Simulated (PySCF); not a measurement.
# What ωB97X and PBE0 cost for C8H6FN

C8H6FN (SMILES Fc1ccc2cc[nH]c2c1) has 16 atoms, and is taken here as neutral and with spin multiplicity 1. An NMR calculation at the PBE0/pcSseg-1 level (200 basis functions) needed 35 s in PySCF, on 1 thread of an Arm Neoverse V1. Every run below took under a minute.

Neighbour distances include: C–F 1.35 Å, C–N 1.36 to 1.37 Å, C–C 1.36 to 1.42 Å, N–H 1.01 Å. NMR calculations, computed with PySCF 2.14.0 (with in-house routines). Settings: density fitting.

| Method | Basis | Mean C shielding (ppm) | Mean H shielding (ppm) | HOMO–LUMO gap (eV) | Wall time | Hardware | Notes |
| --- | --- | --- | --- | --- | --- | --- | --- |
| PBE0 | pcSseg-1 (200 functions) | 60.0 | 24.39 | 5.61 | 35 s | 1 thread, Arm Neoverse V1 | also field gradients |
| ωB97X | 3-21G (102 functions) | 99.3 | 26.58 | 9.88 | 11 s | 1 thread, Arm Neoverse V2 |  |
| ωB97X-D | pcSseg-1 (200 functions) | 58.6 | 24.49 | 8.98 | 40 s | 1 thread, Arm Neoverse V2 | also field gradients and fields on a grid |

No ratio to PBE0/pcSseg-1 is drawn for ωB97X/3-21G or ωB97X-D/pcSseg-1, since the runs differ in hardware and settings.

Each time is the wall time of a single run on a shared host, where other jobs can slow it. Results belong to these settings; their convergence is not shown here.
